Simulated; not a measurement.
# How long does r²SCAN take for Ca3SnH2?

The system is a crystal of composition Ca3SnH2. A relaxation of cell and atoms at the r²SCAN+rVV10 level (6 atoms, 6×6×4 k mesh) finished in 48 s, on 2 threads of an Intel Xeon Platinum 8488C (Sapphire Rapids).

Starting cell: 6 atoms, space group P-3m1, edges of 4.988, 4.988 and 6.546 Å, angles of 90°, 90° and 120°, 23.51 Å³ per atom. Relaxation of cell and atoms, computed with an electronic-structure code. Further output: fields on a grid. Settings: plane waves to 500 eV with PAW; a 6×6×4 k mesh; no spin polarisation. r²SCAN+rVV10 took 48 s on 2 threads of an Intel Xeon Platinum 8488C (Sapphire Rapids). Result: relaxed volume 24.25 Å³/atom, gap 1.22 eV.

Starting cell: 6 atoms, space group P-3m1, edges of 4.543, 4.543 and 7.397 Å, angles of 90°, 90° and 120°, 22.03 Å³ per atom. Relaxation of cell and atoms, run with an electronic-structure code. Settings: plane waves to 420 eV with PAW; a 6×6×4 k mesh; no spin polarisation. PBEsol took 47 s on 2 threads of an Intel Xeon Platinum 8488C (Sapphire Rapids). Result: relaxed volume 23.51 Å³/atom, gap 0.75 eV.

The r²SCAN+rVV10 run was launched with `dft run input.yaml --threads 2 --pin off --max-ram 2211MiB --backend cpu --events-out ev --progress --plain --runs-dir out`.

Times are wall-clock times, each measured once on a shared host, where other jobs can slow it. The times of the program are those of a development build of December 2026. Gaps are read on the k mesh, which can miss the band edges. Results belong to these settings; their convergence is not shown here.
